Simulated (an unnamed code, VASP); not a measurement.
# What HSE06 cost for GeSi3O8

The system is a periodic cell of composition GeSi3O8. A run at the HSE06 level (72 atoms, 1×1×1 k mesh) finished in 4.4 min in the unnamed code, on 7 threads of an Arm Neoverse V2.

Cell: 72 atoms, space group P1, edges of 9.948, 9.897 and 10.972 Å, angles of 90°, 90° and 120°, 12.99 Å³ per atom. Single points with forces, populations and analysis of states, run with the unnamed code. Settings: a 1×1×1 k mesh; no spin polarisation. Each run used 7 threads of an Arm Neoverse V2.
- r²SCAN (plane waves to 500 eV with PAW): 30 s; gap 5.37 eV, largest force 0.285 eV/Å
- HSE06 (plane waves to 420 eV with PAW): 4.4 min; gap 6.62 eV, largest force 0.451 eV/Å

No cost ratio is given, since the runs differ in settings.

The cell is the same as above. Single points with forces, stress and fields on a grid, computed with VASP 6.6.1. Settings: no spin polarisation.
- PBEsol (plane waves to 600 eV with PAW (Ge_d, O, Si); 1×1×1 shifted mesh): gap 5.15 eV, pressure 0.1 GPa, largest force 0.119 eV/Å
- r²SCAN (plane waves to 660 eV with PAW (Ge_d, O, Si); 1×1×1 mesh): gap 5.32 eV, pressure −2.5 GPa, largest force 0.226 eV/Å

The HSE06 run was launched with `dft run in.yaml --threads 7 --pin off --max-ram 13300MiB --runs-dir r --events-out ev --progress --plain`.

Each time is the wall time of a single run on a host shared with other jobs, which makes it rough. The unnamed code was a development build of December 2026, and later builds may differ in speed. Gaps are read on the k mesh, which can miss the band edges. The 1×1×1 mesh is coarse, and a denser one would cost more. Results belong to these settings; their convergence is not shown here.
